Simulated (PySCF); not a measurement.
# C5H6O: results and run times by method

C5H6O (SMILES O=C1C=CCC1) has 12 atoms, and is taken here as neutral and with spin multiplicity 1. An NMR calculation at the PBE0/pcSseg-1 level (132 basis functions) finished in 10 s in PySCF, on 1 thread of an Arm Neoverse V1. Every run below took under a minute.

Neighbour distances: C–O 1.21 Å, C–C 1.33 to 1.53 Å, C–H 1.07 to 1.09 Å. NMR calculations, run with PySCF 2.14.0 (with in-house routines). Settings: density fitting. Hardware for each run: 1 thread of an Arm Neoverse V1.

| Method | Basis | Mean C shielding (ppm) | Mean H shielding (ppm) | HOMO–LUMO gap (eV) | Wall time | Notes |
| --- | --- | --- | --- | --- | --- | --- |
| PBE0 | pcSseg-1 (132 functions) | 68.1 | 27.70 | 5.76 | 10 s | also field gradients |
| mPW1PW91 | 6-31G-J (96 functions) | 73.5 | 28.98 | 5.78 | 6.2 s |  |

No ratio is drawn from the two times, since the runs differ in settings.

Times are wall-clock times, each measured once on a shared host, where other jobs can slow it. The results hold for the settings shown, and need not be converged.
